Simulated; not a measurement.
# Ga5P5 at 2 levels of theory: results, times and hardware

The system is an interface cell of composition Ga5P5. A relaxation of the atoms and part of the cell at the r²SCAN level (10 atoms, 9×9×2 k mesh) took 19 s, on 4 threads of an AMD EPYC 9R45 (Zen 5).

Starting cell: 10 atoms, edges of 3.855, 3.855 and 15.738 Å, angles of 90°, 90° and 120°. Relaxation of the atoms and part of the cell, computed with an electronic-structure code. Settings: plane waves to 500 eV with PAW (an earlier set); a 9×9×2 k mesh; no spin polarisation. r²SCAN took 19 s on 4 threads of an AMD EPYC 9R45 (Zen 5). Result: gap 1.79 eV.

Another structure of this composition, at the start: 10 atoms, edges of 3.894, 3.894 and 15.896 Å, angles of 90°, 90° and 120°. Relaxation of the atoms and part of the cell, computed with an electronic-structure code. Further output: fields on a grid. Settings: plane waves to 600 eV with PAW (an earlier set); a 9×9×2 k mesh; no spin polarisation. PBE took 52 s on 4 threads of an Intel Xeon Platinum 8488C (Sapphire Rapids). Result: gap 1.41 eV.

The r²SCAN run was launched with `dft run input.yaml --threads 4 --pin off --max-ram 10240MiB --backend cpu --events-out ev --progress --plain --runs-dir out`.

Times are wall-clock times, each measured once on a host shared with other jobs, which makes it rough. The times of the program are those of a development build of December 2026. Gaps lie between the cell's highest filled and lowest empty level on the k mesh. The results hold for the settings shown, and need not be converged.
